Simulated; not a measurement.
# The cost of calculations on CH4AlBF2Mg

CH4AlBF2Mg (SMILES B[CH2][Al]([F])[Mg][F]) has 10 atoms, and is taken here as neutral and with spin multiplicity 1. A run at the r²SCAN-D4/def2-SVP level (112 basis functions) took 2.5 s, on 2 threads of an Arm Neoverse V1. Every run below took under ten seconds.

Neighbour distances include: Mg–Al 2.48 Å, Al–F 1.66 Å, Mg–F 1.71 Å, Al–C 2.03 Å. Single points, run with an electronic-structure code. Each one ran with 2 threads of an Arm Neoverse V1.

| Method | Basis | Energy (hartree) | Wall time | Notes |
| --- | --- | --- | --- | --- |
| r²SCAN-D4 | def2-SVP (112 functions) | −707.14734 | 2.5 s | no search from other starts |
| HF | STO-3G (42 functions) | −696.37860 | 0.18 s |  |

No ratio is drawn from the two times, since the runs differ in settings.

The r²SCAN-D4/def2-SVP run was launched with `dft run input.yaml --threads 2 --pin off --max-ram 4350MiB --events-out events.jsonl --progress --plain --runs-dir runs`.

Each time is the wall time of a single run on a shared host, where other jobs can slow it. The times of the program are those of a development build of December 2026. Unless noted, its times include a search for a lower state from other starts. Results belong to these settings; their convergence is not shown here.
